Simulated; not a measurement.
# C2H3SbSi: results and run times by method

C2H3SbSi has 7 atoms, and is taken here as neutral and with spin multiplicity 1. A run at the r²SCAN-D4/def2-SVP level (87 basis functions) needed 2.8 s, on 1 thread of an Intel Xeon Platinum 8259CL (Cascade Lake). Every run below took under ten seconds.

Neighbour distances include: Si–Sb 2.56 Å, C–Sb 2.03 Å, Si–C 1.97 Å, C–C 1.45 Å. Single points, computed with an electronic-structure code. Each run used 1 thread of an Intel Xeon Platinum 8259CL (Cascade Lake).
- r²SCAN-D4 (def2-SVP, 87 functions; no search from other starts; core potential): 2.8 s; energy −607.55484 hartree, HOMO–LUMO gap 2.10 eV
- HF (STO-3G, 49 functions): 1.1 s; energy −6613.41977 hartree

No ratio is drawn from the two times, since the runs differ in settings.

The r²SCAN-D4/def2-SVP run was launched with `dft run input.yaml --threads 1 --pin off --max-ram 2610MiB --events-out events.jsonl --progress --plain --runs-dir runs`.

Times are wall-clock times, each measured once on a shared host, where other jobs can slow it. The program was a development build of December 2026, and later builds may differ in speed. Unless noted, its times include a search for a lower state from other starts. Results belong to these settings; their convergence is not shown here.
